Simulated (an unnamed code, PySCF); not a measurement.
# C4H5BrN2S: results and run times by method

C4H5BrN2S (SMILES CNc1cnsc1Br) has 13 atoms, and is taken here as neutral and with spin multiplicity 1.

Neighbour distances include: C–Br 1.88 Å, N–S 1.62 Å, C–S 1.73 Å, C–N 1.31 to 1.44 Å. Single points, run with the unnamed code. Each one ran with 4 threads of an Arm Neoverse V1.
- r²SCAN-D4 (def2-SVP, 159 functions; no search from other starts): 2.5 s; energy −3236.44568 hartree
- HF (STO-3G, 62 functions): 0.36 s; energy −3197.81848 hartree

No ratio is drawn from the two times, since the runs differ in settings.

Another geometry was used too. Neighbour distances include: C–Br 1.87 Å, N–S 1.63 Å, C–S 1.72 Å, C–N 1.31 to 1.45 Å. The geometry need not be a minimum. Single point, run with PySCF 2.14.0 (with in-house routines). Settings: pcSseg-1 (192 functions); density fitting; B3LYP. Result: energy −3236.97242 hartree, HOMO–LUMO gap 5.48 eV, dipole 2.25 D.

The r²SCAN-D4/def2-SVP run was launched with `dft run input.yaml --threads 4 --pin off --max-ram 7830MiB --events-out events.jsonl --progress --plain --runs-dir runs`.

Each time is the wall time of a single run on a shared host, where other jobs can slow it. The unnamed code was a development build of December 2026, and later builds may differ in speed. Unless noted, its times include a search for a lower state from other starts. The results hold for the settings shown, and need not be converged.
